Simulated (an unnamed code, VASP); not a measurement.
# Timings for K3SBr: PBE, HSE06 and more

The system is a crystal of composition K3SBr. A run at the HSE06 level (5 atoms, 2×2×2 k mesh) took 11 s in the unnamed code, on 4 threads of an Arm Neoverse V1.

Cell: 5 atoms, space group Pm-3m, edges of 5.955 Å, angles of 90°, 42.24 Å³ per atom. Single points with forces and stress, run with the unnamed code. Settings: no spin polarisation.

| Method | Basis | k mesh | Gap (eV) | Pressure (GPa) | Wall time | Hardware | Notes |
| --- | --- | --- | --- | --- | --- | --- | --- |
| PBE | PAW, 420 eV | 4×4×4 | 1.73 | 0.3 | 2.3 s | 2 threads, Arm Neoverse V1 | also bands on a path |
| r²SCAN | PAW, 500 eV | 4×4×4 | 2.15 | 0.0 | 5.2 s | 2 threads, Arm Neoverse V1 |  |
| HSE06 | PAW, 420 eV | 2×2×2 | 2.64 | 0.2 | 11 s | 4 threads, Arm Neoverse V1 |  |

No ratio to PBE is drawn for r²SCAN or HSE06, since the runs differ in hardware or settings.

The cell is the same as above. Single points, computed with VASP 6.6.1. Settings: no spin polarisation.

| Method | Basis | k mesh | Gap (eV) | Pressure (GPa) | Hardware | Notes |
| --- | --- | --- | --- | --- | --- | --- |
| PBE | PAW (Br, K_sv, S), 520 eV | 4×4×4 | 1.73 | 0.3 | 1 MPI rank, Intel Xeon 6975P-C (Granite Rapids) |  |
| r²SCAN | PAW (Br, K_sv, S), 520 eV | 4×4×4 | 2.15 | 0.0 | 1 MPI rank, Intel Xeon 6975P-C (Granite Rapids) |  |
| HSE06 | PAW (Br, K_sv, S), 400 eV | 2×2×2 | 2.64 | 0.3 | 1 MPI rank, Intel Xeon | also fields on a grid |

The gap is 0.42 eV wider with r²SCAN than with PBE.

The HSE06 (unnamed code) run was launched with `dft run input.yaml --threads 4 --pin off --max-ram 4608MiB --backend cpu --events-out ev --progress --plain --runs-dir out`.

Times are wall-clock times, each measured once on a shared host, where other jobs can slow it. The unnamed code was a development build of December 2026, and later builds may differ in speed. Gaps are read on the k mesh, which can miss the band edges. Results belong to these settings; their convergence is not shown here.
